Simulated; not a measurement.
# C3H11NSn: results and run times by method

C3H11NSn (SMILES CC[N](C)[SnH3]) has 16 atoms, and is taken here as neutral and with spin multiplicity 1. A run at the CCSD(T)/def2-SVP level (137 basis functions) needed 21 s, on 4 threads of an Arm Neoverse V2. Every run below took under a minute.

Neighbour distances include: Sn–N 2.04 Å, C–N 1.45 Å, C–C 1.51 Å, Sn–H 1.70 to 1.72 Å. Single points, computed with an electronic-structure code. Settings: core potential. Hardware for each run: 4 threads of an Arm Neoverse V2.

| Method | Basis | Energy (hartree) | Correlation energy (hartree) | HOMO–LUMO gap (eV) | Dipole (D) | Wall time | Notes |
| --- | --- | --- | --- | --- | --- | --- | --- |
| LDA | def2-TZVPP (328 functions) | −388.06840 | – | 3.98 | – | 1.9 s |  |
| revPBE-D4 | def2-TZVPP (328 functions) | −390.04431 | – | 4.16 | – | 2.9 s |  |
| B97M-V | def2-TZVPP (328 functions) | −390.02120 | – | 4.66 | – | 14 s |  |
| r²SCAN-D4 | def2-TZVPP (328 functions) | −389.99310 | – | 4.72 | 0.41 | 7.0 s | also forces |
| HSE06-D4 | def2-TZVPP (328 functions) | −389.80561 | – | 5.43 | – | 4.8 s |  |
| PBE0-D4 | def2-TZVPP (328 functions) | −389.81922 | – | 6.19 | – | 4.3 s |  |
| r²SCAN0-D4 | def2-TZVPP (328 functions) | −389.95005 | – | 6.60 | – | 7.5 s |  |
| PBE-QIDH | def2-TZVPP (328 functions) | −389.59281 | – | – | – | 9.5 s | 8 frozen orbitals |
| MP2 | def2-TZVPP (328 functions) | −388.91978 | −1.08797 | – | – | 6.0 s | 8 frozen orbitals |
| RPA@PBE | def2-TZVPP (328 functions) | −389.52688 | −1.75998 | – | – | 11 s | 8 frozen orbitals |
| CCSD(T) | def2-SVP (137 functions) | −388.45323 | −0.82522 | – | – | 21 s | 8 frozen orbitals |

At the same numerical settings on the same kind of machine, PBE-QIDH/def2-TZVPP took about 5.1 times as long as LDA/def2-TZVPP, MP2/def2-TZVPP about 3.2 times and RPA@PBE/def2-TZVPP about 5.7 times. No ratio to LDA/def2-TZVPP is drawn for r²SCAN-D4/def2-TZVPP or CCSD(T)/def2-SVP, since the runs differ in settings.

The CCSD(T)/def2-SVP run was launched with `dft run in.yaml --threads 4 --pin off --events-out ev --progress --plain --max-ram 11315MiB`.

Each time is the wall time of a single run on a shared host, where other jobs can slow it. The times of the program are those of a development build of December 2026. Unless noted, its times include a search for a lower state from other starts. The results hold for the settings shown, and need not be converged.
